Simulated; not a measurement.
# C4H9O2: results and run times by method

C4H9O2 (SMILES CCC(=O)[OH+]C) has 15 atoms, and is taken here with a charge of +1 and with spin multiplicity 1. A run at the B2PLYP/def2-TZVPP level needed 9.8 s, on 4 threads of an Arm Neoverse V1.

Neighbour distances: C–O 1.15 to 1.65 Å, C–C 1.47 to 1.52 Å, O–H 0.97 Å, C–H 1.09 to 1.10 Å. Single points, computed with an electronic-structure code. Settings: def2-TZVPP. Hardware for each run: 4 threads of an Arm Neoverse V1.

| Method | Energy (hartree) | Wall time | Notes |
| --- | --- | --- | --- |
| LDA | −305.56406 | 1.9 s |  |
| PBE-D4 | −307.76086 | 3.1 s |  |
| r²SCAN-D4 | −307.95775 | 6.2 s |  |
| B3LYP-D4 | −308.14705 | 3.9 s |  |
| PBE0-D4 | −307.77708 | 3.9 s |  |
| ωB97M-V | −307.99447 | 12 s |  |
| B2PLYP | −307.88104 | 9.8 s | 6 frozen orbitals |

With matching settings and hardware, r²SCAN-D4 took about 2.0 times as long as PBE-D4, ωB97M-V about 4.0 times and B2PLYP about 3.2 times.

The B2PLYP run was launched with `dft run input.yaml --threads 4 --pin off --max-ram 10240MiB --backend cpu --events-out ev --progress --plain --runs-dir out`.

Times are wall-clock times, each measured once on a host shared with other jobs, which makes it rough. The program was a development build of December 2026, and later builds may differ in speed. Unless noted, its times include a search for a lower state from other starts. Results belong to these settings; their convergence is not shown here.
